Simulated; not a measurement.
# Timings for Rb2PdCl4: PBEsol and r²SCAN

The system is a crystal of composition Rb2PdCl4. A relaxation of cell and atoms at the r²SCAN+rVV10 level (7 atoms, 6×6×6 k mesh) needed 5.8 min, on 4 threads of an Arm Neoverse V1.

Starting cell: 7 atoms, space group I-4, edges of 8.549 Å, angles of 139.8°, 139.8° and 58.1°, 36.84 Å³ per atom. Relaxation of cell and atoms, computed with an electronic-structure code. Further output: fields on a grid. Settings: plane waves to 500 eV with PAW; a 6×6×6 k mesh; no spin polarisation. r²SCAN+rVV10 took 5.8 min on 4 threads of an Arm Neoverse V1. Result: relaxed volume 34.87 Å³/atom, no gap.

Starting cell: 7 atoms, space group I-4, edges of 7.428 Å, angles of 131°, 131° and 71.8°, 32.64 Å³ per atom. Relaxation of cell and atoms, computed with an electronic-structure code. Settings: plane waves to 420 eV with PAW; a 6×6×6 k mesh; no spin polarisation. PBEsol took 2.8 min on 4 threads of an Arm Neoverse V1. Result: relaxed volume 36.84 Å³/atom, no gap.

The r²SCAN+rVV10 run was launched with `dft run input.yaml --threads 4 --pin off --max-ram 4608MiB --backend cpu --events-out ev --progress --plain --runs-dir out`.

Times are wall-clock times, each measured once on a host shared with other jobs, which makes it rough. The times of the program are those of a development build of December 2026. The results hold for the settings shown, and need not be converged.
